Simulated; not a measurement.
# Timings for C9H5N: r²SCAN, CCSD(T) and more

C9H5N (SMILES C#Cc1ccc(C#C)nc1) has 15 atoms, and is taken here as neutral and with spin multiplicity 1. A run at the CCSD(T)/def2-SVP level (165 basis functions) finished in 3.6 min, on 2 threads of an Intel Xeon at 2.5 GHz (Skylake/Cascade Lake). Every run below took under five minutes.

Neighbour distances: C–N 1.33 to 1.36 Å, C–C 1.23 to 1.43 Å, C–H 1.08 to 1.10 Å. Single points, computed with an electronic-structure code. Each run used 2 threads of an Intel Xeon at 2.5 GHz (Skylake/Cascade Lake).

| Method | Basis | Energy (hartree) | Correlation energy (hartree) | Wall time | Notes |
| --- | --- | --- | --- | --- | --- |
| MP2 | def2-TZVPP (380 functions) | −399.74166 | −1.56948 | 88 s | 10 frozen orbitals |
| CCSD(T) | def2-SVP (165 functions) | −399.13640 | −1.40294 | 3.6 min | 10 frozen orbitals |

No ratio is drawn from the two times, since the runs differ in settings.

Another geometry was used too. Neighbour distances: C–N 1.31 to 1.33 Å, C–C 1.20 to 1.42 Å, C–H 1.05 to 1.08 Å. Single point, run with an electronic-structure code. Settings: def2-SVP (165 functions); no search from other starts. r²SCAN-D4 took 7.5 s on 2 threads of an Intel Xeon at 2.5 GHz (Skylake/Cascade Lake). Result: energy −400.04219 hartree, HOMO–LUMO gap 3.67 eV.

The CCSD(T)/def2-SVP run was launched with `dft run input.yaml --threads 2 --pin off --max-ram 5220MiB --events-out events.jsonl --progress --plain --runs-dir runs`.

Times are wall-clock times, each measured once on a shared host, where other jobs can slow it. The times of the program are those of a development build of December 2026. Unless noted, its times include a search for a lower state from other starts. Results belong to these settings; their convergence is not shown here.
